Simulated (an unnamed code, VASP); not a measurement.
# Cd16S15 at 3 levels of theory: results, times and hardware

The system is a supercell of composition Cd16S15 with a charge of +2 per cell. A run at the r²SCANh level (31 atoms, 1×1×1 k mesh) needed 3.9 min in VASP, on one NVIDIA H100 GPU and 1 MPI rank on an AMD EPYC 7R13 (Zen 3).

Cell: 31 atoms, edges of 8.328, 8.328 and 13.535 Å, angles of 90°, 90° and 120°, 26.22 Å³ per atom. Single points with forces and stress, run with VASP 6.6.1. Settings: a 1×1×1 k mesh; no spin polarisation.

| Method | Basis | Largest force (eV/Å) | Wall time | Hardware | Notes |
| --- | --- | --- | --- | --- | --- |
| PBE | PAW (Cd, S), 400 eV | 0.031 | 3.2 min | 1 MPI rank, Intel Xeon (Emerald Rapids) |  |
| r²SCANh | PAW (Cd, S), 440 eV | 0.108 | 3.9 min | 1 × NVIDIA H100 + 1 MPI rank, AMD EPYC 7R13 (Zen 3) | PRECFOCK = Fast |

No cost ratio is given, since the runs differ in hardware and settings. The time of r²SCANh includes a first step with PBE, which took 39 s. A busy host probably lengthened the run of r²SCANh.

Cell: 31 atoms, edges of 8.328, 8.328 and 13.535 Å, angles of 90°, 90° and 120°, 26.22 Å³ per atom. Its atoms' positions may differ from those above. Single points with forces, computed with the unnamed code. Settings: no spin polarisation. Each run used 8 threads of an Intel Xeon 6975P-C (Granite Rapids).

| Method | Basis | k mesh | Gap (eV) | Largest force (eV/Å) |
| --- | --- | --- | --- | --- |
| PBE | PAW (an earlier set), 420 eV | 2×2×2 shifted | 1.79 | 0.212 |
| r²SCAN | PAW (an earlier set), 500 eV | 1×1×1 shifted | 3.01 | 0.059 |

Each step of the r²SCANh run was launched with `mpirun -np 1 vasp_gam > vasp.out`.

Times are wall-clock times, each measured once on a host shared with other jobs, which makes it rough. Other jobs may have used the GPU too. The unnamed code was a development build of December 2026. Gaps lie between the cell's highest filled and lowest empty level on the k mesh. The 1×1×1 mesh is coarse, and a denser one would cost more. The results hold for the settings shown, and need not be converged.
